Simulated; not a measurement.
# What PBE and CCSD(T) cost for Zn2OF2

Zn2OF2 has 5 atoms, and is taken here with a charge of +1 and with spin multiplicity 2. A run at the CCSD(T)/def2-SVP level (104 basis functions) needed 11 s, on 4 threads of an Arm Neoverse V2, building on an earlier run.

Neighbour distances: Zn–F 1.74 Å, Zn–O 1.75 Å. Single points, run with an electronic-structure code. Settings: unrestricted; no search from other starts; started from an earlier run. Each one ran with 4 threads of an Arm Neoverse V2.

| Method | Basis | Energy (hartree) | Correlation energy (hartree) | Wall time | Notes |
| --- | --- | --- | --- | --- | --- |
| PBE-D4 | def2-TZVP (189 functions) | −3832.74533 | – | 4.1 s |  |
| r²SCAN-D4 | def2-TZVP (189 functions) | −3833.39126 | – | 9.5 s |  |
| PBE0-D4 | def2-TZVP (189 functions) | −3832.75348 | – | 14 s |  |
| CCSD(T) | def2-SVP (104 functions) | −3829.47748 | −1.09747 | 11 s | 21 frozen orbitals |

No ratio to PBE-D4/def2-TZVP is drawn for r²SCAN-D4/def2-TZVP, PBE0-D4/def2-TZVP or CCSD(T)/def2-SVP, because of different settings or a start from an earlier run.

The CCSD(T)/def2-SVP run was launched with `dft run in.yaml --threads 4 --pin off --events-out ev --progress --plain --max-ram 3916MiB`.

Times are wall-clock times, each measured once on a host shared with other jobs, which makes it rough. The program was a development build of December 2026, and later builds may differ in speed. The results hold for the settings shown, and need not be converged.
